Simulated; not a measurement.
Al2H4S2F2: results and run times by method

Al2H4S2F2 (SMILES [F][AlH-]1[SH+][AlH-]([F])[SH+]1) has 10 atoms, and is taken here as neutral and with spin multiplicity 1. A run at the CCSD(T)/def2-TZVPP level (286 basis functions) took 3.6 min, on 4 threads of an AMD EPYC 7B13 (Zen 3).

Neighbour distances: Al–S 2.36 Å, Al–F 1.66 Å, S–H 1.35 Å, Al–H 1.57 Å. Single points, computed with an electronic-structure code. Each run used 4 threads of an AMD EPYC 7B13 (Zen 3).

Method      Basis                       Energy (hartree)  Correlation energy (hartree)  HOMO–LUMO gap (eV)  Dipole (D)  Wall time  Notes
LDA         def2-TZVPP (286 functions)  −1477.62048       –                             5.37                –           1.6 s
revPBE-D4   def2-TZVPP (286 functions)  −1483.45289       –                             5.58                –           2.6 s
B97M-V      def2-TZVPP (286 functions)  −1483.37337       –                             6.07                –           8.0 s
r²SCAN-D4   def2-TZVPP (286 functions)  −1483.57717       –                             6.10                0.29        5.0 s      also forces
HSE06-D4    def2-TZVPP (286 functions)  −1483.03235       –                             6.87                –           4.4 s
PBE0-D4     def2-TZVPP (286 functions)  −1483.06810       –                             7.64                –           4.4 s
r²SCAN0-D4  def2-TZVPP (286 functions)  −1483.53353       –                             8.00                –           6.5 s
PBE-QIDH    def2-TZVPP (286 functions)  −1482.69661       –                             –                   –           6.5 s      22 frozen orbitals
MP2         def2-QZVPP (514 functions)  −1481.70106       −1.12301                      –                   –           23 s       22 frozen orbitals
RPA@PBE     def2-TZVPP (286 functions)  −1482.11650       −1.66774                      –                   –           6.0 s      22 frozen orbitals
CCSD(T)     def2-TZVPP (286 functions)  −1481.64751       −1.11640                      –                   –           3.6 min    22 frozen orbitals

With matching settings and hardware, PBE-QIDH/def2-TZVPP took about 4.0 times as long as LDA/def2-TZVPP, RPA@PBE/def2-TZVPP about 3.7 times and CCSD(T)/def2-TZVPP about 130 times. No ratio to LDA/def2-TZVPP is drawn for r²SCAN-D4/def2-TZVPP or MP2/def2-QZVPP, since the runs differ in settings.

The CCSD(T)/def2-TZVPP run was launched with:
    dft run in.yaml --threads 4 --pin off --events-out ev --progress --plain --max-ram 10444MiB

Times are wall-clock times, each measured once on a host shared with other jobs, which makes it rough. The times of the program are those of a development build of December 2026. Unless noted, its times include a search for a lower state from other starts. The results hold for the settings shown, and need not be converged.
